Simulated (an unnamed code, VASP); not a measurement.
What PBE and HSE06 cost for B32N31

The system is a supercell of composition B32N31 with a charge of −1 per cell. A run at the HSE06 level (63 atoms, 1×1×1 shifted k mesh) finished in 11 s in the unnamed code, on one NVIDIA H100 GPU and 2 threads of an AMD EPYC 7R13 (Zen 3).

Cell: 63 atoms, edges of 7.212 Å, angles of 90°, 5.95 Å³ per atom. Single points with forces, populations and analysis of states, run with the unnamed code. Settings: a 1×1×1 shifted k mesh; no spin polarisation; symmetry off. Each one ran with one NVIDIA H100 GPU and 2 threads of an AMD EPYC 7R13 (Zen 3).

Method  Basis        Gap (eV)  Largest force (eV/Å)  Wall time
LDA     PAW, 420 eV  2.03      0.214                 11 s
PBE     PAW, 420 eV  2.09      0.136                 14 s
r²SCAN  PAW, 500 eV  2.38      0.306                 14 s
HSE06   PAW, 420 eV  3.18      0.260                 11 s

No ratio to PBE is drawn for r²SCAN or HSE06, because of different settings or a GPU on a shared host. From PBE to HSE06 the gap goes from 2.09 to 3.18 eV.

The cell is the same as above. Single points with forces and stress, run with VASP 6.6.1. Settings: a 1×1×1 shifted k mesh; no spin polarisation; symmetry off. Each one ran with 1 MPI rank on an AMD EPYC (Zen 5).

Method  Basis               Largest force (eV/Å)  Notes
PBE     PAW (B, N), 520 eV  0.132
r²SCAN  PAW (B, N), 580 eV  0.301                 also fields on a grid
HSE06   PAW (B, N), 520 eV  0.238                 PRECFOCK = Fast

The HSE06 (unnamed code) run was launched with:
    dft run in.yaml --threads 2 --pin off --max-ram 19000MiB --runs-dir r --events-out ev --progress --plain --backend cuda --devices 0, --max-vram 18GiB

Each time is the wall time of a single run on a shared host, where other jobs can slow it. Other jobs may have used the GPU too. The times of the unnamed code are those of a development build of December 2026. Gaps lie between the cell's highest filled and lowest empty level on the k mesh. The 1×1×1 mesh is coarse, and a denser one would cost more. The results hold for the settings shown, and need not be converged.
